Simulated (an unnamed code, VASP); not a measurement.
# How long does r²SCAN take for ZrPdAs2?

The system is a crystal of composition ZrPdAs2. A relaxation of cell and atoms at the r²SCAN+rVV10 level (8 atoms, 8×8×6 k mesh) finished in 4.0 min in the unnamed code, on 4 threads of an Arm Neoverse V1.

Starting cell: 8 atoms, space group Cmcm, edges of 9.144, 9.144 and 4.734 Å, angles of 90°, 90° and 159.1°, 17.63 Å³ per atom. Relaxation of cell and atoms, run with the unnamed code. Settings: plane waves to 500 eV with PAW; an 8×8×6 k mesh; no spin polarisation. r²SCAN+rVV10 took 4.0 min on 4 threads of an Arm Neoverse V1. Result: relaxed volume 18.02 Å³/atom, no gap.

The cell is the same as at the start above. Single point with forces and stress, computed with VASP 6.6.1. Settings: plane waves to 500 eV with PAW (As, Pd, Zr_sv); a 6×6×6 k mesh; no spin polarisation; PBEsol. Result: no gap, pressure 0.3 GPa, largest force 0.019 eV/Å.

The r²SCAN+rVV10 run was launched with `dft run input.yaml --threads 4 --pin off --max-ram 4608MiB --backend cpu --events-out ev --progress --plain --runs-dir out`.

Times are wall-clock times, each measured once on a shared host, where other jobs can slow it. The unnamed code was a development build of December 2026, and later builds may differ in speed. The results hold for the settings shown, and need not be converged.
